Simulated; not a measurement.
# How long does r²SCAN take for ZnInSi2H5?

ZnInSi2H5 has 9 atoms, and is taken here as neutral and with spin multiplicity 1. A run at the r²SCAN-D4/def2-SVP level (118 basis functions) needed 2.2 s, on 2 threads of an Intel Xeon 6975P-C (Granite Rapids). Every run below took under ten seconds.

Neighbour distances: In–Si 2.91 to 3.15 Å, Zn–Si 2.42 Å, Zn–H 1.45 Å, Si–H 1.48 to 1.49 Å. No bond of normal length joins ZnInSi2H3, H and H, which come within 2.06 Å. Single points, computed with an electronic-structure code. Each one ran with 2 threads of an Intel Xeon 6975P-C (Granite Rapids).

| Method | Basis | Energy (hartree) | HOMO–LUMO gap (eV) | Wall time | Notes |
| --- | --- | --- | --- | --- | --- |
| r²SCAN-D4 | def2-SVP (118 functions) | −2550.87143 | 0.46 | 2.2 s | no search from other starts; core potential |
| HF | STO-3G (68 functions) | −8013.87968 | – | 6.9 s |  |

No ratio is drawn from the two times, since the runs differ in settings.

The r²SCAN-D4/def2-SVP run was launched with `dft run input.yaml --threads 2 --pin off --max-ram 4350MiB --events-out events.jsonl --progress --plain --runs-dir runs`.

Each time is the wall time of a single run on a host shared with other jobs, which makes it rough. The program was a development build of December 2026, and later builds may differ in speed. Unless noted, its times include a search for a lower state from other starts. Results belong to these settings; their convergence is not shown here.
